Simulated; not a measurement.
# AlHSO at 6 levels of theory: results, times and hardware

AlHSO has 4 atoms, and is taken here as neutral and with spin multiplicity 1. A run at the CCSD(T)/def2-TZVPP level (129 basis functions) took 8.0 s, on 2 threads of an Arm Neoverse V1. Every run below took under ten seconds.

Neighbour distances: Al–S 2.29 Å, S–O 1.77 Å, Al–O 2.05 Å, O–H 0.97 Å. Single points, run with an electronic-structure code. Settings: def2-TZVPP (129 functions). Hardware for each run: 2 threads of an Arm Neoverse V1.

| Method | Energy (hartree) | Correlation energy (hartree) | HOMO–LUMO gap (eV) | Wall time | Notes |
| --- | --- | --- | --- | --- | --- |
| PBE-D4 | −716.11819 | – | – | 1.1 s |  |
| r²SCAN-D4 | −716.39806 | – | – | 2.7 s |  |
| B3LYP-D4 | −716.53839 | – | – | 1.5 s |  |
| PBE0-D4 | −716.16230 | – | 4.71 | 1.9 s |  |
| ωB97M-V | −716.44248 | – | – | 6.0 s |  |
| CCSD(T) | −715.45569 | −0.52175 | – | 8.0 s | 11 frozen orbitals |

On like hardware and at like settings, r²SCAN-D4 took about 2.4 times as long as PBE-D4, ωB97M-V about 5.4 times and CCSD(T) about 7.2 times.

The CCSD(T) run was launched with `dft run in.yaml --threads 2 --pin off --events-out ev --progress --plain --max-ram 4352MiB`.

Each time is the wall time of a single run on a shared host, where other jobs can slow it. The program was a development build of December 2026, and later builds may differ in speed. Unless noted, its times include a search for a lower state from other starts. Results belong to these settings; their convergence is not shown here.
